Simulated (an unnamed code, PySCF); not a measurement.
# How long does CCSD(T) take for C3H9AlS?

C3H9AlS (SMILES CC[S][AlH][CH3]) has 14 atoms, and is taken here as neutral and with spin multiplicity 1. A run at the CCSD(T)/def2-TZVPP level (303 basis functions) took 14 min in the unnamed code, on 4 threads of an Arm Neoverse V1.

Neighbour distances include: Al–S 2.17 Å, C–S 1.83 Å, Al–C 1.95 Å, C–C 1.51 Å. Single points, run with the unnamed code. Each run used 4 threads of an Arm Neoverse V1.

| Method | Basis | Energy (hartree) | Correlation energy (hartree) | HOMO–LUMO gap (eV) | Dipole (D) | Wall time | Notes |
| --- | --- | --- | --- | --- | --- | --- | --- |
| LDA | def2-TZVPP (303 functions) | −756.88588 | – | 4.22 | – | 1.8 s |  |
| BLYP-D4 | def2-TZVPP (303 functions) | −760.41064 | – | 4.29 | – | 2.7 s |  |
| B97M-V | def2-TZVPP (303 functions) | −760.31535 | – | 4.82 | – | 13 s |  |
| r²SCAN-D4 | def2-TZVPP (303 functions) | −760.33783 | – | 4.87 | 0.95 | 7.0 s | also forces |
| HSE06-D4 | def2-TZVPP (303 functions) | −760.04903 | – | 5.44 | – | 4.7 s |  |
| LC-ωPBE | def2-TZVPP (303 functions) | −760.19731 | – | 10.85 | – | 3.5 s |  |
| PBE0-D4 | def2-TZVPP (303 functions) | −760.07098 | – | 6.20 | – | 4.2 s |  |
| B2PLYP | def2-TZVPP (303 functions) | −760.10303 | – | – | – | 7.5 s | 13 frozen orbitals |
| MP2 | def2-QZVPP (581 functions) | −759.27072 | −0.84453 | – | – | 35 s | 13 frozen orbitals |
| RPA@PBE | def2-TZVPP (303 functions) | −759.71610 | −1.36924 | – | – | 7.0 s | 13 frozen orbitals |
| CCSD(T) | def2-TZVPP (303 functions) | −759.28913 | −0.88690 | – | – | 14 min | 13 frozen orbitals |

With matching settings and hardware, B2PLYP/def2-TZVPP took about 4.3 times as long as LDA/def2-TZVPP, RPA@PBE/def2-TZVPP about 4.0 times and CCSD(T)/def2-TZVPP about 470 times. No ratio to LDA/def2-TZVPP is drawn for r²SCAN-D4/def2-TZVPP or MP2/def2-QZVPP, since the runs differ in settings.

Another geometry was used too. Neighbour distances include: Al–S 2.18 Å, C–S 1.84 Å, Al–C 1.95 Å, C–C 1.51 Å. NMR calculations, run with PySCF 2.14.0 (with in-house routines). Settings: pcSseg-1 (144 functions); density fitting. Hardware for each run: 1 thread of an Arm Neoverse V1.

| Method | Mean C shielding (ppm) | Mean H shielding (ppm) | HOMO–LUMO gap (eV) |
| --- | --- | --- | --- |
| PBE | 164.4 | 29.58 | 4.22 |
| B3LYP | 164.2 | 29.85 | 5.67 |

At the same numerical settings on the same kind of machine, B3LYP took about as long as PBE.

The CCSD(T)/def2-TZVPP run was launched with `dft run in.yaml --threads 4 --pin off --events-out ev --progress --plain --max-ram 10444MiB`.

Each time is the wall time of a single run on a shared host, where other jobs can slow it. The times of the unnamed code are those of a development build of December 2026. Unless noted, its times include a search for a lower state from other starts. The results hold for the settings shown, and need not be converged.
